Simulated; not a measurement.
# How long does CCSD(T) take for C3H7F2In?

C3H7F2In (SMILES CC[CH2][In]([F])[F]) has 13 atoms, and is taken here as neutral and with spin multiplicity 1. A run at the CCSD(T)/def2-SVP level (131 basis functions) took 49 s, on 2 threads of an Arm Neoverse V1. Every run below took under a minute.

Neighbour distances: In–F 1.96 to 1.97 Å, In–C 2.15 Å, C–C 1.52 Å, C–H 1.10 to 1.11 Å. Single points, computed with an electronic-structure code. Settings: core potential. Each one ran with 2 threads of an Arm Neoverse V1.
- PBE0 (def2-SVPD, 194 functions; also forces): 9.3 s; energy −507.85354 hartree, HOMO–LUMO gap 6.88 eV, dipole 5.18 D
- MP2 (def2-TZVPP, 303 functions; 9 frozen orbitals): 12 s; energy −507.27774 hartree, correlation energy −1.31969 hartree
- CCSD(T) (def2-SVP, 131 functions; 9 frozen orbitals): 49 s; energy −506.53256 hartree, correlation energy −0.96813 hartree

No ratio to PBE0/def2-SVPD is drawn for MP2/def2-TZVPP or CCSD(T)/def2-SVP, since the runs differ in settings.

Another geometry was used too. Neighbour distances: In–F 1.99 to 2.00 Å, In–C 2.27 Å, C–C 1.50 to 1.53 Å, C–H 1.09 Å. Single point, computed with an electronic-structure code. Settings: def2-SVP (131 functions); no search from other starts; core potential. r²SCAN-D4 took 3.0 s on 2 threads of an Arm Neoverse V1. Result: energy −508.06191 hartree, HOMO–LUMO gap 4.58 eV.

The CCSD(T)/def2-SVP run was launched with `dft run input.yaml --threads 2 --pin off --max-ram 6090MiB --events-out events.jsonl --progress --plain --runs-dir runs`.

Times are wall-clock times, each measured once on a shared host, where other jobs can slow it. The times of the program are those of a development build of December 2026. Unless noted, its times include a search for a lower state from other starts. Results belong to these settings; their convergence is not shown here.
